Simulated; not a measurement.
How long does r²SCAN take for C2H9NSSi?

C2H9NSSi (SMILES C[SiH2]C(N)S) has 14 atoms, and is taken here as neutral and with spin multiplicity 1. A run at the r²SCAN-D4/def2-SVP level (123 basis functions) finished in 2.8 s, on 2 threads of an Arm Neoverse V2.

Neighbour distances include: C–S 1.88 Å, Si–C 1.89 to 1.92 Å, C–N 1.42 Å, S–H 1.33 Å. Single points, run with an electronic-structure code. Each run used 2 threads of an Arm Neoverse V2.

Method     Basis                     Energy (hartree)  HOMO–LUMO gap (eV)  Wall time  Notes
r²SCAN-D4  def2-SVP (123 functions)  −823.61369        5.50                2.8 s      no search from other starts
HF         STO-3G (42 functions)     −812.57106        –                   0.20 s

No ratio is drawn from the two times, since the runs differ in settings.

The r²SCAN-D4/def2-SVP run was launched with:
    dft run input.yaml --threads 2 --pin off --max-ram 5220MiB --events-out events.jsonl --progress --plain --runs-dir runs

Times are wall-clock times, each measured once on a shared host, where other jobs can slow it. The times of the program are those of a development build of December 2026. Unless noted, its times include a search for a lower state from other starts. The results hold for the settings shown, and need not be converged.
